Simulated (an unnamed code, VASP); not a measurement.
# How long does HSE06 take for CuTe3?

The system is a periodic cell of composition CuTe3. A run at the HSE06 level (4 atoms, 3×3×3 k mesh) needed 11 min in VASP, with 1 MPI rank on an Intel Xeon Platinum 8252C (Skylake/Cascade Lake).

Starting cell: 4 atoms, edges of 5.145 Å, angles of 109.5°, 26.14 Å³ per atom. Relaxation of the atoms, run with the unnamed code. Further output: DOS, Bader charges, populations and fields on a grid. Settings: plane waves to 500 eV with fully relativistic PAW; a 4×4×4 k mesh; noncollinear spin; started from an earlier run; r²SCAN+SOC. Result: no gap.

Another cell: 4 atoms, edges of 5.133 Å, angles of 109.5°, 25.96 Å³ per atom. Single point with forces and stress, computed with VASP 6.6.1. Settings: plane waves to 520 eV with PAW (Cu, Te); a 3×3×3 k mesh; no spin polarisation. HSE06 took 11 min with 1 MPI rank on an Intel Xeon Platinum 8252C (Skylake/Cascade Lake). Result: no gap, pressure 0.9 GPa, largest force 0.034 eV/Å.

The time of HSE06 includes a first step with PBE, which took 19 s.

Each step of the HSE06 run was launched with `mpirun -np 1 vasp_std > vasp.out`.

Times are wall-clock times, each measured once on a shared host, where other jobs can slow it. The 3×3×3 mesh is coarse, and a denser one would cost more. Some runs may not have reached the lowest state. The results hold for the settings shown, and need not be converged.
